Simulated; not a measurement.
# The cost of calculations on C2H6BrIn

C2H6BrIn has 10 atoms, and is taken here with a charge of +1 and with spin multiplicity 2. A run at the PBE0-D4/def2-TZVP level (196 basis functions) took 9.0 s, on 4 threads of an Arm Neoverse V2, building on an earlier run.

Neighbour distances: In–Br 2.53 Å, In–C 2.16 Å, C–H 1.10 Å. Single points, computed with an electronic-structure code. Settings: unrestricted; no search from other starts; core potential. Each run used 4 threads of an Arm Neoverse V2.
- PBE-D4 (def2-TZVP, 196 functions; started from an earlier run): 3.7 s; energy −2843.37493 hartree
- r²SCAN-D4 (def2-TZVP, 196 functions; started from an earlier run): 11 s; energy −2843.87382 hartree
- HSE06 (def2-SVP, 116 functions; also forces): 3.8 s; energy −2843.05208 hartree
- PBE0-D4 (def2-TZVP, 196 functions; started from an earlier run): 9.0 s; energy −2843.46773 hartree

No ratio to PBE-D4/def2-TZVP is drawn for r²SCAN-D4/def2-TZVP, HSE06/def2-SVP or PBE0-D4/def2-TZVP, because of different settings or a start from an earlier run.

The PBE0-D4/def2-TZVP run was launched with `dft run in.yaml --threads 4 --pin off --events-out ev --progress --plain --max-ram 3916MiB`.

Each time is the wall time of a single run on a shared host, where other jobs can slow it. The program was a development build of December 2026, and later builds may differ in speed. Results belong to these settings; their convergence is not shown here.
